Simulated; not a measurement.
# Timings for AlSi2H3Cl: HF and r²SCAN

AlSi2H3Cl (SMILES [AlH3-][Si](=[Si])Cl) has 7 atoms, and is taken here with a charge of −1 and with spin multiplicity 1. A run at the r²SCAN-D4/def2-SVPD level (123 basis functions) took 2.2 s, on 2 threads of an Intel Xeon Platinum 8259CL (Cascade Lake). Every run below took under ten seconds.

Neighbour distances: Si–Cl 2.40 Å, Si–Si 2.19 Å, Al–Si 2.44 Å, Al–H 1.61 to 1.64 Å. Single points, computed with an electronic-structure code. Each run used 2 threads of an Intel Xeon Platinum 8259CL (Cascade Lake).
- r²SCAN-D4 (def2-SVPD, 123 functions; no search from other starts): 2.2 s; energy −1282.93433 hartree, HOMO–LUMO gap 1.17 eV
- HF (STO-3G, 39 functions): 0.28 s; energy −1266.33168 hartree

No cost ratio is given, since the runs differ in settings.

The r²SCAN-D4/def2-SVPD run was launched with `dft run input.yaml --threads 2 --pin off --max-ram 4350MiB --events-out events.jsonl --progress --plain --runs-dir runs`.

Each time is the wall time of a single run on a host shared with other jobs, which makes it rough. The program was a development build of December 2026, and later builds may differ in speed. Unless noted, its times include a search for a lower state from other starts. The results hold for the settings shown, and need not be converged.
